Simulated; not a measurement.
# Timings for C2H8KNSn: HF and r²SCAN

C2H8KNSn has 13 atoms, and is taken here as neutral and with spin multiplicity 1. A run at the r²SCAN-D4/def2-SVP level (132 basis functions) finished in 2.8 s, on 2 threads of an Arm Neoverse V2. Every run below took under ten seconds.

Neighbour distances include: K–Sn 3.18 Å, K–N 2.84 Å, K–C 3.42 to 3.47 Å, C–N 1.25 to 1.43 Å. Single points, run with an electronic-structure code. Each run used 2 threads of an Arm Neoverse V2.
- r²SCAN-D4 (def2-SVP, 132 functions; no search from other starts; core potential): 2.8 s; energy −949.73286 hartree
- HF (STO-3G, 63 functions): 0.65 s; energy −6689.43953 hartree

No ratio is drawn from the two times, since the runs differ in settings.

The r²SCAN-D4/def2-SVP run was launched with `dft run input.yaml --threads 2 --pin off --max-ram 4350MiB --events-out events.jsonl --progress --plain --runs-dir runs`.

Each time is the wall time of a single run on a shared host, where other jobs can slow it. The times of the program are those of a development build of December 2026. Unless noted, its times include a search for a lower state from other starts. The results hold for the settings shown, and need not be converged.
